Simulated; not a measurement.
# How long does CCSD(T) take for Be4?

Be4 has 4 atoms, and is taken here with a charge of +1 and with spin multiplicity 2. A run at the CCSD(T)/def2-TZVPP level (76 basis functions) took 1.8 s, on 4 threads of an Intel Xeon Platinum 8488C (Sapphire Rapids), building on an earlier run.

Neighbour distances: Be–Be 2.14 Å. Single points, run with an electronic-structure code. Settings: unrestricted; no search from other starts. Each one ran with 4 threads of an Intel Xeon Platinum 8488C (Sapphire Rapids).

| Method | Basis | Energy (hartree) | Correlation energy (hartree) | Wall time | Notes |
| --- | --- | --- | --- | --- | --- |
| BLYP | def2-TZVP (76 functions) | −58.50337 | – | 0.90 s | started from an earlier run |
| PBE | def2-TZVP (76 functions) | −58.39950 | – | 0.80 s | started from an earlier run; also forces |
| r²SCAN | def2-TZVP (76 functions) | −58.48130 | – | 1.6 s | started from an earlier run |
| HF | 6-31G (36 functions) | −58.11490 | – | 0.15 s |  |
| B3LYP | def2-TZVP (76 functions) | −58.54784 | – | 0.65 s | started from an earlier run |
| ωB97M-V | def2-TZVP (76 functions) | −58.48244 | – | 2.6 s | started from an earlier run |
| ωB97X-V | def2-TZVP (76 functions) | −58.50906 | – | 3.0 s | started from an earlier run |
| PBE-QIDH | def2-TZVP (76 functions) | −58.42632 | – | 0.55 s | no frozen orbitals; started from an earlier run |
| MP2 | def2-TZVP (76 functions) | −58.35158 | −0.22000 | 0.20 s | no frozen orbitals; started from an earlier run |
| RPA@PBE | def2-TZVP (76 functions) | −58.61220 | −0.50040 | 0.65 s | no frozen orbitals; started from an earlier run |
| CCSD(T) | def2-TZVPP (76 functions) | −58.40767 | −0.27609 | 1.8 s | no frozen orbitals; started from an earlier run |

No ratio to PBE/def2-TZVP is drawn for the higher levels, since the runs differ in settings.

The CCSD(T)/def2-TZVPP run was launched with `dft run in.yaml --threads 4 --pin off --events-out ev --progress --plain --max-ram 3916MiB`.

Each time is the wall time of a single run on a shared host, where other jobs can slow it. The program was a development build of December 2026, and later builds may differ in speed. The results hold for the settings shown, and need not be converged.
